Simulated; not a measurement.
# What PBE0 and CCSD(T) cost for CAlOZn

CAlOZn has 4 atoms, and is taken here as neutral and with spin multiplicity 2. A run at the CCSD(T)/def2-SVP level (77 basis functions) finished in 37 s, on 1 thread of an Arm Neoverse V1. Every run below took under a minute.

Neighbour distances: Zn–Al 2.78 Å, Al–O 2.31 Å, Al–C 2.26 Å, C–O 1.19 Å. Single points, run with an electronic-structure code. Settings: unrestricted. Each run used 1 thread of an Arm Neoverse V1.

| Method | Basis | Energy (hartree) | Correlation energy (hartree) | Dipole (D) | Wall time | Notes |
| --- | --- | --- | --- | --- | --- | --- |
| PBE0 | def2-TZVPD (171 functions) | −2134.64196 | – | 1.64 | 26 s | also forces |
| MP2 | def2-TZVPP (168 functions) | −2133.66598 | −1.23478 | – | 38 s | 12 frozen orbitals |
| CCSD(T) | def2-SVP (77 functions) | −2132.68312 | −0.72271 | – | 37 s | 12 frozen orbitals |

No ratio to PBE0/def2-TZVPD is drawn for MP2/def2-TZVPP or CCSD(T)/def2-SVP, since the runs differ in settings. ⟨S²⟩ of the unrestricted determinant reaches 1.04, against 0.75 for a pure spin state.

The CCSD(T)/def2-SVP run was launched with `dft run input.yaml --threads 1 --pin off --max-ram 2610MiB --events-out events.jsonl --progress --plain --runs-dir runs`.

Each time is the wall time of a single run on a host shared with other jobs, which makes it rough. The times of the program are those of a development build of December 2026. Unless noted, its times include a search for a lower state from other starts. Results belong to these settings; their convergence is not shown here.
